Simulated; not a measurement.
BCl3F at 11 levels of theory: results, times and hardware

BCl3F has 5 atoms, and is taken here with a charge of −1 and with spin multiplicity 1. A run at the CCSD(T)/def2-TZVPPD level (230 basis functions) needed 28 s, on 4 threads of an Intel Xeon Platinum 8259CL (Cascade Lake). Every run below took under a minute.

Neighbour distances: B–Cl 1.88 Å, B–F 1.37 Å. Single points, computed with an electronic-structure code. Hardware for each run: 4 threads of an Intel Xeon Platinum 8259CL (Cascade Lake).

Method     Basis                        Energy (hartree)  Correlation energy (hartree)  Wall time  Notes
PBE-D4     def2-TZVPPD (230 functions)  −1504.97619       –                             1.7 s
revPBE-D4  def2-TZVPPD (230 functions)  −1505.38400       –                             1.6 s
B97M-V     def2-TZVPPD (230 functions)  −1505.28451       –                             5.5 s
r²SCAN-D4  def2-TZVPPD (230 functions)  −1505.52289       –                             3.3 s
HF         STO-3G (37 functions)        −1486.33080       –                             0.15 s
B3LYP-D4   def2-TZVPPD (230 functions)  −1505.72255       –                             3.1 s
HSE06-D4   def2-TZVPPD (230 functions)  −1505.06092       –                             3.2 s
ωB97M-V    def2-TZVPPD (230 functions)  −1505.57376       –                             6.5 s
B2PLYP     def2-TZVPPD (230 functions)  −1505.20408       –                             5.5 s      17 frozen orbitals
MP2        def2-QZVPPD (366 functions)  −1504.03944       −1.03184                      13 s       17 frozen orbitals
CCSD(T)    def2-TZVPPD (230 functions)  −1503.99386       −1.02786                      28 s       17 frozen orbitals

With matching settings and hardware, ωB97M-V/def2-TZVPPD took about 3.8 times as long as PBE-D4/def2-TZVPPD, B2PLYP/def2-TZVPPD about 3.2 times and CCSD(T)/def2-TZVPPD about 16 times. No ratio to PBE-D4/def2-TZVPPD is drawn for MP2/def2-QZVPPD, since the runs differ in settings.

The CCSD(T)/def2-TZVPPD run was launched with:
    dft run in.yaml --threads 4 --pin off --events-out ev --progress --plain --max-ram 9574MiB

Each time is the wall time of a single run on a host shared with other jobs, which makes it rough. The program was a development build of December 2026, and later builds may differ in speed. Unless noted, its times include a search for a lower state from other starts. Results belong to these settings; their convergence is not shown here.
